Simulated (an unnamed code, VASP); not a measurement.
# La2VMnO6 at 2 levels of theory: results, times and hardware

The system is a crystal of composition La2VMnO6. A relaxation of cell and atoms at the r²SCAN level (20 atoms, 6×6×4 k mesh) needed 17 min in the unnamed code, on 8 threads of an Arm Neoverse V2, building on an earlier run.

Starting cell: 20 atoms, space group P2_1/c, edges of 5.579, 5.590 and 9.666 Å, angles of 90°, 125.1° and 90°, 12.33 Å³ per atom. Relaxation of cell and atoms, computed with the unnamed code. Further output: populations. Settings: plane waves to 500 eV with PAW; a 6×6×4 k mesh; spin-polarised; started from an earlier run. r²SCAN took 17 min on 8 threads of an Arm Neoverse V2. Result: relaxed volume 12.40 Å³/atom, gap 0.13 eV, net moment 8.00 μB.

Another cell: 20 atoms, space group P2_1/c, edges of 5.609, 5.715 and 9.823 Å, angles of 90°, 124.9° and 90°, 12.91 Å³ per atom. Single point with forces, stress, populations and fields on a grid, computed with VASP 6.6.1. Settings: plane waves to 600 eV with PAW (La, Mn_pv, O, V_sv); a 3×3×2 k mesh; spin-polarised; PBE+U (U = 3.9 eV on Mn, 3.25 eV on V). Result: gap 1.54 eV, pressure 0.1 GPa, largest force 0.216 eV/Å.

The r²SCAN run was launched with `dft run input.yaml --threads 8 --pin off --max-ram 22528MiB --backend cpu --events-out ev --progress --plain --runs-dir out`.

Each time is the wall time of a single run on a shared host, where other jobs can slow it. The times of the unnamed code are those of a development build of December 2026. With spin, its times can include a search for a lower state. Gaps are read on the k mesh, which can miss the band edges. Results belong to these settings; their convergence is not shown here.
